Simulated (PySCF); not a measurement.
# Timings for C5H12B2: KT3, PBE0 and more

C5H12B2 (SMILES BC(B)C1CCC1) has 19 atoms, and is taken here as neutral and with spin multiplicity 1. An NMR calculation at the PBE0/pcSseg-1 level (179 basis functions) needed 22 s in PySCF, on 1 thread of an Arm Neoverse V1. Every run below took under a minute.

Neighbour distances: C–C 1.53 to 1.54 Å, B–C 1.57 Å, C–H 1.09 to 1.10 Å, B–H 1.17 Å. NMR calculations, computed with PySCF 2.14.0 (with in-house routines). Settings: pcSseg-1 (179 functions); density fitting. Each one ran with 1 thread of an Arm Neoverse V1.

| Method | Mean C shielding (ppm) | Mean H shielding (ppm) | HOMO–LUMO gap (eV) | Wall time | Notes |
| --- | --- | --- | --- | --- | --- |
| KT3 | 137.0 | 27.40 | 3.78 | 33 s |  |
| PBE0 | 141.4 | 27.33 | 5.84 | 22 s | also field gradients |
| mPW1PW91 | 141.0 | 27.43 | 5.89 | 22 s | also field gradients |

No ratio to KT3 is drawn for PBE0 or mPW1PW91, since the runs differ in settings.

Times are wall-clock times, each measured once on a shared host, where other jobs can slow it. Results belong to these settings; their convergence is not shown here.
